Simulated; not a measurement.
# GaGeH3: results and run times by method

GaGeH3 has 5 atoms, and is taken here with a charge of +1 and with spin multiplicity 2. A run at the CCSDT(Q)/cc-pVDZ level (69 basis functions) needed 31 s, on 1 thread of an AMD EPYC 7R13 (Zen 3). Every run below took under a minute.

Neighbour distances: Ga–Ge 2.32 Å, Ge–H 1.69 Å, Ga–H 1.58 Å. Single points, run with an electronic-structure code. Settings: cc-pVDZ (69 functions); unrestricted. Hardware for each run: 1 thread of an AMD EPYC 7R13 (Zen 3).

| Method | Energy (hartree) | Correlation energy (hartree) | Wall time | Notes |
| --- | --- | --- | --- | --- |
| PBE | −4002.62994 | – | 4.3 s |  |
| r²SCAN | −4003.21135 | – | 11 s | also forces |
| HF | −3999.95812 | – | 4.0 s |  |
| B3LYP | −4003.33759 | – | 5.5 s |  |
| PBE0 | −4002.72144 | – | 7.0 s | also forces |
| r²SCANh | −4003.19273 | – | 9.0 s |  |
| B2PLYP | −4002.39454 | – | 6.0 s | 28 frozen orbitals |
| RPA@PBE | −4000.20851 | −0.29398 | 6.0 s | 28 frozen orbitals |
| CCSD(T) | −4000.13173 | −0.17361 | 14 s | 28 frozen orbitals; also forces |
| CCSDT(Q) | −4000.13330 | −0.17517 | 31 s | 28 frozen orbitals |

No ratio to PBE is drawn for the higher levels, because of different settings or searches for a lower state. CCSDT(Q) lies 1.57 millihartree below CCSD(T).

The CCSDT(Q) run was launched with `dft run in.yaml --threads 1 --pin off --events-out ev --progress --plain --max-ram 4096MiB --backend cpu`.

Each time is the wall time of a single run on a host shared with other jobs, which makes it rough. The program was a development build of December 2026, and later builds may differ in speed. Unless noted, its times include a search for a lower state from other starts. The results hold for the settings shown, and need not be converged.
